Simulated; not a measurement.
# Timings for InAs: PBEsol, HSE06 and more

The system is a periodic cell of composition InAs. A run at the HSE06 level (8 atoms, 4×4×4 k mesh) finished in 4.4 min, on 6 threads of an Intel Xeon Platinum 8259CL (Cascade Lake). Every run below took under five minutes.

Cell: 8 atoms, edges of 4.312, 7.026 and 7.435 Å, angles of 90°, 28.16 Å³ per atom. Single points with forces, stress and bands on a path, computed with an electronic-structure code. Settings: no spin polarisation. Hardware for each run: 6 threads of an Intel Xeon Platinum 8259CL (Cascade Lake).

| Method | Basis | k mesh | Gap (eV) | Pressure (GPa) | Largest force (eV/Å) | Wall time | Notes |
| --- | --- | --- | --- | --- | --- | --- | --- |
| PBEsol | PAW (an earlier set), 420 eV | 8×6×6 | none | 0.1 | 0.001 | 44 s | also DOS and fields on a grid |
| r²SCAN | PAW (an earlier set), 500 eV | 8×6×6 | 0.20 | 0.7 | 0.004 | 78 s | also DOS and fields on a grid |
| HSE06 | PAW (an earlier set), 420 eV | 4×4×4 | 0.47 | 0.7 | 0.006 | 4.4 min |  |

No ratio to PBEsol is drawn for r²SCAN or HSE06, since the runs differ in settings.

The HSE06 run was launched with `dft run input.yaml --threads 6 --pin off --max-ram 17408MiB --backend cpu --events-out ev --progress --plain --runs-dir out`.

Each time is the wall time of a single run on a host shared with other jobs, which makes it rough. The program was a development build of December 2026, and later builds may differ in speed. Gaps are read on the k mesh, which can miss the band edges. The results hold for the settings shown, and need not be converged.
